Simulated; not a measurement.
# The cost of calculations on C2H7FGe

C2H7FGe has 11 atoms, and is taken here with a charge of +1 and with spin multiplicity 2. A run at the B97M-V/STO-3G level (40 basis functions) took 6.0 s, on 4 threads of an Arm Neoverse V2. Every run below took under a minute.

Neighbour distances: Ge–C 1.95 to 1.98 Å, C–F 1.39 Å, Ge–H 1.54 Å, C–H 1.09 Å. Single points with forces, computed with an electronic-structure code. Each run used 4 threads of an Arm Neoverse V2.

| Method | Basis | Energy (hartree) | Wall time | Notes |
| --- | --- | --- | --- | --- |
| revPBE-D3(BJ)-ATM | cc-pVTZ-DK (231 functions) | −2278.71906 | 17 s | restricted open-shell |
| B97M-V | STO-3G (40 functions) | −2230.48946 | 6.0 s | unrestricted |

No ratio is drawn from the two times, since the runs differ in settings.

The B97M-V/STO-3G run was launched with `dft run in.yaml --threads 4 --pin off --events-out ev --progress --plain --max-ram 10444MiB`.

Times are wall-clock times, each measured once on a shared host, where other jobs can slow it. The times of the program are those of a development build of December 2026. Unless noted, its times include a search for a lower state from other starts. The results hold for the settings shown, and need not be converged.
